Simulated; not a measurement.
# How long does PBE0 take for SiNH2OIBr?

SiNH2OIBr (SMILES Br[Si]1(I)[NH2+]O1) has 7 atoms, and is taken here with a charge of +1 and with spin multiplicity 3, which need not be its ground state. A run at the PBE0/def2-TZVPD level (254 basis functions) finished in 1.8 min, on 2 threads of an Arm Neoverse V1.

Neighbour distances include: Si–I 2.36 Å, Si–Br 2.15 Å, Si–O 1.69 Å, Si–N 1.87 Å. Single point, run with an electronic-structure code. Settings: def2-TZVPD (254 functions); unrestricted; core potential. PBE0 took 1.8 min on 2 threads of an Arm Neoverse V1. Result: energy −3291.69020 hartree.

Another geometry was used too. Neighbour distances include: Si–I 2.40 Å, Si–Br 2.15 Å, Si–O 1.63 Å, Si–N 1.90 Å. Single point, computed with an electronic-structure code. Settings: def2-SVP (114 functions); unrestricted; no search from other starts; core potential. r²SCAN-D4 took 8.4 s on 2 threads of an Arm Neoverse V1. Result: energy −3291.67096 hartree.

The PBE0/def2-TZVPD run was launched with `dft run input.yaml --threads 2 --pin off --max-ram 4350MiB --events-out events.jsonl --progress --plain --runs-dir runs`.

Each time is the wall time of a single run on a host shared with other jobs, which makes it rough. The times of the program are those of a development build of December 2026. Unless noted, its times include a search for a lower state from other starts. Results belong to these settings; their convergence is not shown here.
